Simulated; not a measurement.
# What PBE and CCSD(T) cost for CH3AlCl

CH3AlCl has 6 atoms, and is taken here as neutral and with spin multiplicity 2. A run at the CCSD(T)/def2-TZVPP level (157 basis functions) finished in 42 s, on 2 threads of an Arm Neoverse V2. Every run below took under a minute.

Neighbour distances include: C–Cl 1.72 Å, Al–C 1.88 Å, Cl–H 1.34 Å, Al–H 1.60 Å. Single points, computed with an electronic-structure code. Settings: def2-TZVPP (157 functions); unrestricted. Hardware for each run: 2 threads of an Arm Neoverse V2.

| Method | Energy (hartree) | Correlation energy (hartree) | Wall time | Notes |
| --- | --- | --- | --- | --- |
| PBE-D4 | −742.02431 | – | 1.9 s |  |
| r²SCAN-D4 | −742.31496 | – | 5.5 s |  |
| B3LYP-D4 | −742.44165 | – | 2.8 s |  |
| PBE0-D4 | −742.08283 | – | 3.1 s |  |
| ωB97M-V | −742.32125 | – | 9.5 s |  |
| CCSD(T) | −741.37236 | −0.49213 | 42 s | 11 frozen orbitals |

No ratio to PBE-D4 is drawn for the higher levels, because of different settings or searches for a lower state.

The CCSD(T) run was launched with `dft run in.yaml --threads 2 --pin off --events-out ev --progress --plain --max-ram 4352MiB`.

Times are wall-clock times, each measured once on a shared host, where other jobs can slow it. The times of the program are those of a development build of December 2026. Unless noted, its times include a search for a lower state from other starts. Results belong to these settings; their convergence is not shown here.
